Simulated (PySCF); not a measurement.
Timings for C4H9F3Si2: B97-2 and PBE0

C4H9F3Si2 (SMILES FC(F)=C(F)C([SiH3])C[SiH3]) has 18 atoms, and is taken here as neutral and with spin multiplicity 1. An NMR calculation at the PBE0/pcSseg-1 level (212 basis functions) needed 66 s in PySCF, on 1 thread of an Arm Neoverse N1. Every run below took under five minutes.

Neighbour distances include: Si–C 1.89 to 1.92 Å, C–F 1.31 to 1.34 Å, C–C 1.33 to 1.54 Å, Si–H 1.49 to 1.50 Å. NMR calculations, computed with PySCF 2.14.0 (with in-house routines). Settings: pcSseg-1 (212 functions); density fitting. Each one ran with 1 thread of an Arm Neoverse N1.

Method  Mean C shielding (ppm)  Mean H shielding (ppm)  HOMO–LUMO gap (eV)  Wall time  Notes
B97-2   102.5                   28.28                   6.93                60 s
PBE0    102.2                   28.11                   7.18                66 s       also field gradients

No ratio is drawn from the two times, since the runs differ in settings.

Each time is the wall time of a single run on a host shared with other jobs, which makes it rough. The results hold for the settings shown, and need not be converged.
